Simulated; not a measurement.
# Timings for CH4BFGe: HF and r²SCAN

CH4BFGe (SMILES [F][Ge+]1[BH2-][CH2]1) has 8 atoms, and is taken here as neutral and with spin multiplicity 3, which need not be its ground state. A run at the r²SCAN-D4/def2-SVP level (94 basis functions) took 3.3 s, on 2 threads of an Arm Neoverse V2.

Neighbour distances include: Ge–F 1.84 Å, Ge–C 2.17 Å, B–Ge 2.23 Å, B–C 1.60 Å. Single points, computed with an electronic-structure code. Settings: unrestricted. Each run used 2 threads of an Arm Neoverse V2.

| Method | Basis | Energy (hartree) | Wall time | Notes |
| --- | --- | --- | --- | --- |
| r²SCAN-D4 | def2-SVP (94 functions) | −2241.66878 | 3.3 s | no search from other starts |
| HF | STO-3G (37 functions) | −2213.78961 | 0.44 s |  |

No cost ratio is given, since the runs differ in settings.

The r²SCAN-D4/def2-SVP run was launched with `dft run input.yaml --threads 2 --pin off --max-ram 4350MiB --events-out events.jsonl --progress --plain --runs-dir runs`.

Each time is the wall time of a single run on a shared host, where other jobs can slow it. The program was a development build of December 2026, and later builds may differ in speed. Unless noted, its times include a search for a lower state from other starts. The results hold for the settings shown, and need not be converged.
